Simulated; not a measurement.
# CH5FGeSiZn at 11 levels of theory: results, times and hardware

CH5FGeSiZn (SMILES [F][Zn][GeH]1[CH2][SiH2]1) has 10 atoms, and is taken here as neutral and with spin multiplicity 1. A run at the CCSD(T)/def2-TZVPP level (286 basis functions) needed 6.5 s, on one NVIDIA H100 GPU and 2 threads of an AMD EPYC 7R13 (Zen 3). Every run below took under ten seconds.

Neighbour distances include: Zn–Ge 2.34 Å, Ge–Si 2.31 Å, Zn–F 1.76 Å, Ge–C 2.03 Å. Single points, run with an electronic-structure code. Each one ran with one NVIDIA H100 GPU and 2 threads of an AMD EPYC 7R13 (Zen 3).

| Method | Basis | Energy (hartree) | Correlation energy (hartree) | HOMO–LUMO gap (eV) | Dipole (D) | Wall time | Notes |
| --- | --- | --- | --- | --- | --- | --- | --- |
| LDA | def2-TZVPP (286 functions) | −4278.71065 | – | 3.66 | – | 2.6 s |  |
| revPBE-D4 | def2-TZVPP (286 functions) | −4286.57607 | – | 3.79 | – | 2.4 s |  |
| B97M-V | def2-TZVPP (286 functions) | −4286.08526 | – | 4.04 | – | 4.2 s |  |
| r²SCAN-D4 | def2-TZVPP (286 functions) | −4286.82862 | – | 4.19 | 2.85 | 5.5 s | also forces |
| HSE06-D4 | def2-TZVPP (286 functions) | −4286.15449 | – | 4.72 | – | 4.7 s |  |
| PBE0-D4 | def2-TZVPP (286 functions) | −4286.16905 | – | 5.47 | – | 2.4 s |  |
| r²SCAN0-D4 | def2-TZVPP (286 functions) | −4286.74842 | – | 5.72 | – | 2.9 s |  |
| B2PLYP | def2-TZVPP (286 functions) | −4286.07643 | – | – | – | 4.7 s | 25 frozen orbitals |
| MP2 | def2-QZVPP (523 functions) | −4284.14904 | −1.65243 | – | – | 8.5 s | 25 frozen orbitals |
| RPA@PBE | def2-TZVPP (286 functions) | −4284.20972 | −1.91979 | – | – | 4.4 s | 25 frozen orbitals |
| CCSD(T) | def2-TZVPP (286 functions) | −4283.72954 | −1.33290 | – | – | 6.5 s | 25 frozen orbitals |

No ratio to LDA/def2-TZVPP is drawn for the higher levels, because of different settings or a GPU on a shared host.

The CCSD(T)/def2-TZVPP run was launched with `dft run in.yaml --threads 2 --pin off --events-out ev --progress --plain --max-ram 22528MiB --backend cuda --devices 0, --max-vram 18GiB`.

Each time is the wall time of a single run on a shared host, where other jobs can slow it. Other jobs may have used the GPU too. The times of the program are those of a development build of December 2026. Unless noted, its times include a search for a lower state from other starts. Results belong to these settings; their convergence is not shown here.
